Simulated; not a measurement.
# How long does B3LYP take for C2H8MgO?

C2H8MgO has 12 atoms, and is taken here as neutral and with spin multiplicity 1. A geometry optimisation at the B3LYP/6-31G* level (80 basis functions) finished in 37 s, on 2 threads of an Arm Neoverse V2.

Neighbour distances at the start: Mg–O 2.00 Å, Mg–C 2.09 Å, O–H 0.97 Å, C–H 1.09 to 1.10 Å. No bond of normal length joins CH4MgO and CH4, which come within 2.27 Å. Geometry optimisation, computed with an electronic-structure code. Settings: 6-31G* (80 functions). B3LYP took 37 s on 2 threads of an Arm Neoverse V2. Result: energy −356.36730 hartree, dipole 1.34 D.

Neighbour distances at the start: Mg–O 2.01 Å, Mg–C 2.10 Å, O–H 0.98 Å, C–H 1.09 to 1.10 Å. No bond of normal length joins CH4MgO and CH4, which come within 2.21 Å. Geometry optimisation, run with an electronic-structure code. Settings: 6-31G* (80 functions); unrestricted. BLYP-D4 took 14 s on 2 threads of an Intel Xeon Platinum 8488C (Sapphire Rapids). Result: energy −356.27734 hartree, dipole 1.27 D.

The B3LYP run was launched with `dft run input.yaml --threads 2 --pin off --max-ram 3072MiB --backend cpu --events-out ev --progress --plain --runs-dir out`.

Times are wall-clock times, each measured once on a host shared with other jobs, which makes it rough. The program was a development build of December 2026, and later builds may differ in speed. Unless noted, its times include a search for a lower state from other starts. The results hold for the settings shown, and need not be converged.
